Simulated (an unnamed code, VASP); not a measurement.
# Al9N9: results and run times by method

The system is a supercell of composition Al9N9. A run at the HSE06 level (18 atoms, 9×9×1 k mesh) took 39 s in the unnamed code, on one NVIDIA H100 GPU and 2 threads of an AMD EPYC 7R13 (Zen 3).

Cell: 18 atoms, edges of 3.113, 3.113 and 22.876 Å, angles of 90°, 90° and 120°, 10.67 Å³ per atom. Single points, run with the unnamed code. Settings: plane waves to 420 eV with PAW (an earlier set); no spin polarisation. Each run used one NVIDIA H100 GPU and 2 threads of an AMD EPYC 7R13 (Zen 3).

| Method | k mesh | Gap (eV) | Wall time | Notes |
| --- | --- | --- | --- | --- |
| PBE-D3(BJ) | 12×12×2 | 3.31 | 15 s | also forces |
| HSE06 | 9×9×1 | 4.68 | 39 s |  |

No ratio is drawn from the two times, since the runs differ in settings.

Another structure of this composition: 18 atoms, edges of 3.086, 3.086 and 22.678 Å, angles of 90°, 90° and 120°, 10.39 Å³ per atom. Single point with forces and stress, computed with VASP 6.6.1. Settings: plane waves to 580 eV with PAW (Al, N); a 12×12×2 k mesh; no spin polarisation; r²SCAN+rVV10. Result: gap 3.89 eV, pressure −0.2 GPa.

Each step of the r²SCAN+rVV10 run was launched with `mpirun -np 1 vasp_std > vasp.out`.

Times are wall-clock times, each measured once on a host shared with other jobs, which makes it rough. Other jobs may have used the GPU too. The unnamed code was a development build of December 2026, and later builds may differ in speed. Gaps lie between the cell's highest filled and lowest empty level on the k mesh. The results hold for the settings shown, and need not be converged.
